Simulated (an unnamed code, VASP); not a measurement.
# Timings for SrCl2: PBE, G₀W₀@PBE and more

The system is a crystal of composition SrCl2. A run at the G₀W₀@PBE level (3 atoms, 6×6×4 k mesh) took 3.3 min in the unnamed code, on one NVIDIA H100 GPU and 2 threads of an AMD EPYC 7R13 (Zen 3).

Cell: 3 atoms, space group P-3m1, edges of 4.407, 4.407 and 5.596 Å, angles of 90°, 90° and 120°, 31.38 Å³ per atom. Single points, run with the unnamed code. Settings: no spin polarisation.

| Method | Basis | k mesh | Gap (eV) | Pressure (GPa) | Largest force (eV/Å) | Correlation energy (eV/atom) | Wall time | Hardware | Notes |
| --- | --- | --- | --- | --- | --- | --- | --- | --- | --- |
| PBE | PAW, 420 eV | 6×6×4 | 5.16 | 1.2 | 0.002 | – | 1.9 s | 4 threads, Arm Neoverse N1 | also forces, stress and fields on a grid |
| r²SCAN | PAW, 500 eV | 6×6×4 | 5.79 | 0.6 | 0.006 | – | 4.7 s | 4 threads, Arm Neoverse N1 | also forces, stress and fields on a grid |
| HF | PAW, 420 eV | 6×6×4 | 13.33 | 3.8 | 0.194 | – | 98 s | 2 threads, Arm Neoverse V1 | also forces, stress and bands on a path |
| HSE06 | PAW, 420 eV | 6×6×4 | 6.45 | 0.8 | 0.057 | – | 79 s | 2 threads, Arm Neoverse V1 | also forces, stress and bands on a path |
| PBE0 | PAW, 420 eV | 6×6×4 | 7.19 | 0.8 | 0.064 | – | 77 s | 2 threads, Arm Neoverse V1 | also forces, stress, bands on a path and fields on a grid |
| RPA@PBE | norm-conserving potentials, 925 eV | 6×6×2 | – | – | – | −12.267 | 10 min | 1 × NVIDIA H100 + 2 threads, AMD EPYC 7R13 (Zen 3) | response to 203 eV, extrapolated |
| G₀W₀@HSE06 | PAW, 420 eV | 6×6×4 | 8.16 | – | – | – | 2.1 min | 1 × NVIDIA H100 + 2 threads, AMD EPYC 7R13 (Zen 3) | 516 empty bands; screening to 180 eV; contour deformation |
| G₀W₀@PBE | PAW, 420 eV | 6×6×4 | 7.63 | – | – | – | 3.3 min | 1 × NVIDIA H100 + 2 threads, AMD EPYC 7R13 (Zen 3) | 1001 empty bands; screening to 260 eV; contour deformation |
| G₀W₀@PBE0 | PAW, 420 eV | 6×6×4 | 8.38 | – | – | – | 5.0 min | 1 × NVIDIA H100 + 2 threads, AMD EPYC 7R13 (Zen 3) | 516 empty bands; screening to 180 eV; contour deformation |

No ratio to PBE is drawn for the higher levels, since the runs differ in hardware or settings. The gap is 1.29 eV wider with HSE06 than with PBE. The 8.16 eV of G₀W₀@HSE06 is a quasiparticle gap; its starting point has 6.46 eV.

The cell is the same as above. Single points with forces and stress, run with VASP 6.6.1. Settings: plane waves to 520 eV with PAW (Cl, Sr_sv); a 6×6×2 k mesh; no spin polarisation.

| Method | Gap (eV) | Pressure (GPa) | Largest force (eV/Å) |
| --- | --- | --- | --- |
| PBE | 5.16 | 1.3 | 0.024 |
| r²SCAN | 5.79 | 0.7 | 0.014 |
| HSE06 | 6.45 | 0.9 | 0.035 |

The gap is 1.29 eV wider with HSE06 than with PBE.

Starting cell: 3 atoms, space group P-3m1, edges of 4.411, 4.411 and 5.590 Å, angles of 90°, 90° and 120°, 31.39 Å³ per atom. Relaxations of cell and atoms, computed with the unnamed code. Settings: a 6×6×4 k mesh; no spin polarisation. Hardware for each run: 2 threads of an Arm Neoverse V1.

| Method | Basis | Relaxed volume (Å³/atom) | Gap (eV) | Wall time | Notes |
| --- | --- | --- | --- | --- | --- |
| PBE-D4 | PAW, 420 eV | 31.71 | 5.15 | 6.8 s |  |
| r²SCAN+rVV10 | PAW, 500 eV | 31.38 | 5.67 | 22 s | also fields on a grid |

No cost ratio is given, since the runs differ in settings.

The r²SCAN+rVV10 run was launched with `dft run input.yaml --threads 2 --pin off --max-ram 2211MiB --backend cpu --events-out ev --progress --plain --runs-dir out`.

Times are wall-clock times, each measured once on a shared host, where other jobs can slow it. Other jobs may have used the GPU too. The times of the unnamed code are those of a development build of December 2026. Gaps are read on the k mesh, which can miss the band edges. The results hold for the settings shown, and need not be converged.
